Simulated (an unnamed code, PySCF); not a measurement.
# What LDA and PBE0 cost for C5H12OS

C5H12OS (SMILES CCSC(C)OC) has 19 atoms, and is taken here as neutral and with spin multiplicity 1. An NMR calculation at the PBE0/pcSseg-1 level (186 basis functions) needed 32 s in PySCF, on 1 thread of an Intel Xeon Platinum 8559C (Emerald Rapids).

Neighbour distances: C–S 1.83 to 1.86 Å, C–O 1.39 to 1.41 Å, C–C 1.52 Å, C–H 1.09 to 1.10 Å. NMR calculations with field gradients, computed with PySCF 2.14.0 (with in-house routines). Settings: density fitting. Hardware for each run: 1 thread of an Intel Xeon Platinum 8559C (Emerald Rapids).
- LDA (6-31++G**, 202 functions; also a triplet excitation): 51 s; mean C shielding 153.5 ppm, mean H shielding 28.80 ppm, HOMO–LUMO gap 4.61 eV
- PBE0 (pcSseg-1, 186 functions): 32 s; mean C shielding 144.3 ppm, mean H shielding 29.32 ppm, HOMO–LUMO gap 7.39 eV
- ωB97X-D (6-31G*, 126 functions): 19 s; mean C shielding 157.2 ppm, mean H shielding 30.14 ppm, HOMO–LUMO gap 11.24 eV

No ratio to LDA/6-31++G** is drawn for PBE0/pcSseg-1 or ωB97X-D/6-31G*, since the runs differ in settings.

Neighbour distances: C–S 1.83 to 1.86 Å, C–O 1.39 to 1.41 Å, C–C 1.52 Å, C–H 1.09 to 1.10 Å. Single point, computed with the unnamed code. Settings: def2-SVP (162 functions); no search from other starts. r²SCAN-D4 result: energy −670.64358 hartree.

The r²SCAN-D4/def2-SVP run was launched with `dft run input.yaml --threads 4 --pin off --max-ram 7830MiB --events-out events.jsonl --progress --plain --runs-dir runs`.

Times are wall-clock times, each measured once on a shared host, where other jobs can slow it. The unnamed code was a development build of December 2026. The results hold for the settings shown, and need not be converged.
